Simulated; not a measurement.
# How long does r²SCAN take for C6H5NS?

C6H5NS (SMILES C#Cc1cnsc1C) has 13 atoms, and is taken here as neutral and with spin multiplicity 1. A run at the r²SCAN-D4/def2-SVP level (141 basis functions) took 1.1 s, on 4 threads of an Intel Xeon 6975P-C (Granite Rapids). Every run below took under ten seconds.

Neighbour distances include: N–S 1.63 Å, C–S 1.72 Å, C–N 1.30 Å, C–C 1.20 to 1.48 Å. Single points, run with an electronic-structure code. Each run used 4 threads of an Intel Xeon 6975P-C (Granite Rapids).

| Method | Basis | Energy (hartree) | Wall time | Notes |
| --- | --- | --- | --- | --- |
| r²SCAN-D4 | def2-SVP (141 functions) | −683.98199 | 1.1 s | no search from other starts |
| HF | STO-3G (49 functions) | −674.14970 | 0.16 s |  |

No cost ratio is given, since the runs differ in settings.

The r²SCAN-D4/def2-SVP run was launched with `dft run input.yaml --threads 4 --pin off --max-ram 7830MiB --events-out events.jsonl --progress --plain --runs-dir runs`.

Times are wall-clock times, each measured once on a host shared with other jobs, which makes it rough. The times of the program are those of a development build of December 2026. Unless noted, its times include a search for a lower state from other starts. Results belong to these settings; their convergence is not shown here.
